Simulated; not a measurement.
# The cost of calculations on C4H9NO2Si

C4H9NO2Si (SMILES CN(C)[SiH]1OC=CO1) has 17 atoms, and is taken here as neutral and with spin multiplicity 1. A run at the CCSD(T)/def2-SVP level (161 basis functions) took 58 s, on 4 threads of an Arm Neoverse V1. Every run below took under a minute.

Neighbour distances include: Si–O 1.70 Å, Si–N 1.70 Å, C–O 1.38 Å, C–N 1.45 Å. Single points, computed with an electronic-structure code. Hardware for each run: 4 threads of an Arm Neoverse V1.

| Method | Basis | Energy (hartree) | Correlation energy (hartree) | Wall time | Notes |
| --- | --- | --- | --- | --- | --- |
| MP2 | def2-TZVPP (385 functions) | −651.50455 | −1.45360 | 17 s | 12 frozen orbitals |
| CCSD(T) | def2-SVP (161 functions) | −650.78721 | −1.27038 | 58 s | 12 frozen orbitals |

No cost ratio is given, since the runs differ in settings.

Another geometry was used too. Neighbour distances include: Si–O 1.66 Å, Si–N 1.70 Å, C–O 1.36 Å, C–N 1.44 to 1.45 Å. Single point, run with an electronic-structure code. Settings: def2-SVP (161 functions); no search from other starts. r²SCAN-D4 took 2.4 s on 4 threads of an Arm Neoverse V1. Result: energy −652.00477 hartree.

The CCSD(T)/def2-SVP run was launched with `dft run input.yaml --threads 4 --pin off --max-ram 7830MiB --events-out events.jsonl --progress --plain --runs-dir runs`.

Each time is the wall time of a single run on a shared host, where other jobs can slow it. The times of the program are those of a development build of December 2026. Unless noted, its times include a search for a lower state from other starts. Results belong to these settings; their convergence is not shown here.
